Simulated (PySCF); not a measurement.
# C10H12O: results and run times by method

C10H12O (SMILES CCc1cc(C)ccc1C=O) has 23 atoms, and is taken here as neutral and with spin multiplicity 1. An NMR calculation at the PBE0/pcSseg-1 level (247 basis functions) needed 25 s in PySCF, on 2 threads of an AMD EPYC 9R45 (Zen 5). Every run below took under a minute.

Neighbour distances: C–O 1.21 Å, C–C 1.39 to 1.53 Å, C–H 1.09 to 1.12 Å. NMR calculations, computed with PySCF 2.14.0 (with in-house routines). Settings: pcSseg-1 (247 functions); density fitting. Hardware for each run: 2 threads of an AMD EPYC 9R45 (Zen 5).

| Method | Mean C shielding (ppm) | Mean H shielding (ppm) | HOMO–LUMO gap (eV) | Wall time | Notes |
| --- | --- | --- | --- | --- | --- |
| B97-2 | 73.8 | 27.31 | 5.26 | 25 s |  |
| PBE0 | 72.2 | 27.18 | 5.56 | 25 s | also field gradients |

No ratio is drawn from the two times, since the runs differ in settings.

Times are wall-clock times, each measured once on a host shared with other jobs, which makes it rough. The results hold for the settings shown, and need not be converged.
